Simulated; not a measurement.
# The cost of calculations on Ti2OsRu

The system is a crystal of composition Ti2OsRu. A relaxation of cell and atoms at the r²SCAN level (4 atoms, 14×14×14 k mesh) finished in 44 s, on 1 thread of an Intel Xeon 6975P-C (Granite Rapids).

Starting cell: 4 atoms, space group Fm-3m, edges of 4.352 Å, angles of 60°, 14.57 Å³ per atom. Relaxations of cell and atoms, computed with an electronic-structure code. Settings: a 14×14×14 k mesh; no spin polarisation.
- PBE (plane waves to 420 eV with PAW): 42 s on 1 thread of an Arm Neoverse V1; relaxed volume 14.73 Å³/atom, no gap
- r²SCAN (plane waves to 500 eV with PAW): 44 s on 1 thread of an Intel Xeon 6975P-C (Granite Rapids); relaxed volume 14.53 Å³/atom, no gap

No cost ratio is given, since the runs differ in hardware and settings.

The r²SCAN run was launched with `dft run input.yaml --threads 1 --pin off --max-ram 2560MiB --backend cpu --events-out ev --progress --plain --runs-dir out`.

Each time is the wall time of a single run on a host shared with other jobs, which makes it rough. The times of the program are those of a development build of December 2026. The results hold for the settings shown, and need not be converged.
